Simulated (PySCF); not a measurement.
# What ωB97X-D and PBE0 cost for C3H7GaN2O

C3H7GaN2O has 14 atoms, and is taken here as neutral and with spin multiplicity 1. An NMR calculation at the PBE0/pcSseg-1 level (178 basis functions) needed 21 s in PySCF, on 1 thread of an Arm Neoverse V2. Every run below took under a minute.

Neighbour distances include: Ga–O 2.25 Å, Ga–N 1.98 to 2.36 Å, Ga–C 2.47 Å, C–O 1.25 Å. NMR calculations, computed with PySCF 2.14.0 (with in-house routines). Settings: pcSseg-1 (178 functions); density fitting. Hardware for each run: 1 thread of an Arm Neoverse V2.

| Method | Mean C shielding (ppm) | Mean H shielding (ppm) | HOMO–LUMO gap (eV) | Wall time | Notes |
| --- | --- | --- | --- | --- | --- |
| PBE0 | 81.6 | 26.97 | 7.86 | 21 s | continuum solvent, water |
| ωB97X-D | 84.0 | 27.38 | 10.59 | 26 s |  |

No cost ratio is given, since the runs differ in settings.

Each time is the wall time of a single run on a host shared with other jobs, which makes it rough. Results belong to these settings; their convergence is not shown here.
